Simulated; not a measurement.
# Timings for Ba2LuNbO6: PBE and r²SCAN

The system is a crystal of composition Ba2LuNbO6. A run at the r²SCAN level (10 atoms, 6×6×6 k mesh) took 72 s, on 2 threads of an Arm Neoverse N1. Every run below took under five minutes.

Cell: 10 atoms, space group Fm-3m, edges of 5.941 Å, angles of 60°, 14.83 Å³ per atom. Single points with forces, stress, Bader charges and fields on a grid, computed with an electronic-structure code. Settings: plane waves to 500 eV with PAW; a 6×6×6 k mesh; no spin polarisation. Each run used 2 threads of an Arm Neoverse N1.
- PBE: 64 s; gap 2.91 eV, pressure 1.4 GPa, largest force 0.603 eV/Å
- r²SCAN: 72 s; gap 3.30 eV, pressure −1.6 GPa, largest force 0.691 eV/Å

No cost ratio is given, since the runs differ in settings. From PBE to r²SCAN the gap goes from 2.91 to 3.30 eV. The forces show that the atoms are well away from equilibrium.

The r²SCAN run was launched with `dft run input.yaml --threads 2 --pin off --max-ram 4096MiB --backend cpu --events-out ev --progress --plain --runs-dir out`.

Times are wall-clock times, each measured once on a shared host, where other jobs can slow it. The program was a development build of December 2026, and later builds may differ in speed. Gaps are read on the k mesh, which can miss the band edges. Results belong to these settings; their convergence is not shown here.
